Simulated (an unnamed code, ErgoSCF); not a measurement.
# Timings for CH4Si: KT2 and PBE0

CH4Si has 6 atoms, and is taken here with a charge of −1 and with spin multiplicity 2. A run at the PBE0/def2-TZVPD level (116 basis functions) took 3.6 s in the unnamed code, on 1 thread of an Arm Neoverse N1. Every run below took under ten seconds.

Neighbour distances: Si–C 1.71 Å, Si–H 1.48 Å, C–H 1.09 Å. Single point, computed with the unnamed code. Settings: def2-TZVPD (116 functions); unrestricted; no search from other starts. PBE0 took 3.6 s on 1 thread of an Arm Neoverse N1. Result: energy −329.76622 hartree.

Another geometry was used too. Neighbour distances: Si–C 1.75 Å, Si–H 1.46 Å, C–H 1.08 Å. Single point, computed with ErgoSCF 3.8. Settings: pcseg-0 (30 functions); unrestricted. KT2 took 2.5 s on 1 thread of an Arm Neoverse V2. Result: energy −332.65633 hartree.

The PBE0/def2-TZVPD run was launched with `dft run input.yaml --threads 1 --pin off --max-ram 2610MiB --events-out events.jsonl --progress --plain --runs-dir runs`.

Each time is the wall time of a single run on a shared host, where other jobs can slow it. The times of the unnamed code are those of a development build of December 2026. Results belong to these settings; their convergence is not shown here.
